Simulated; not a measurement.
# Timings for C2H6Si: PBE, CCSD(T) and more

C2H6Si has 9 atoms, and is taken here with a charge of +1 and with spin multiplicity 2. A run at the CCSD(T)/def2-TZVPP level (188 basis functions) took 4.6 min, on 2 threads of an Intel Xeon Platinum 8175M (Skylake). Every run below took under five minutes.

Neighbour distances: Si–C 1.85 Å, C–C 1.54 Å, Si–H 1.48 Å, C–H 1.08 Å. Single points, run with an electronic-structure code. Settings: unrestricted. Each one ran with 2 threads of an Intel Xeon Platinum 8175M (Skylake).

| Method | Basis | Energy (hartree) | Correlation energy (hartree) | Wall time | Notes |
| --- | --- | --- | --- | --- | --- |
| PBE-D4 | def2-TZVPP (188 functions) | −368.71340 | – | 4.1 s |  |
| r²SCAN-D4 | def2-TZVPP (188 functions) | −368.89799 | – | 8.0 s |  |
| B3LYP-D4 | def2-TZVPP (188 functions) | −369.00641 | – | 5.5 s |  |
| PBE0-D4 | def2-TZVPP (188 functions) | −368.75501 | – | 6.0 s |  |
| ωB97M-V | def2-TZVPP (188 functions) | −368.89727 | – | 15 s |  |
| B2PLYP | def2-TZVPP (188 functions) | −368.77175 | – | 23 s | 7 frozen orbitals |
| MP2 | def2-QZVPP (364 functions) | −368.32381 | −0.46157 | 58 s | 7 frozen orbitals |
| CCSD(T) | def2-TZVPP (188 functions) | −368.34253 | −0.49331 | 4.6 min | 7 frozen orbitals |

No ratio to PBE-D4/def2-TZVPP is drawn for the higher levels, because of different settings or searches for a lower state.

The CCSD(T)/def2-TZVPP run was launched with `dft run in.yaml --threads 2 --pin off --events-out ev --progress --plain --max-ram 4352MiB`.

Times are wall-clock times, each measured once on a host shared with other jobs, which makes it rough. The times of the program are those of a development build of December 2026. Unless noted, its times include a search for a lower state from other starts. The results hold for the settings shown, and need not be converged.
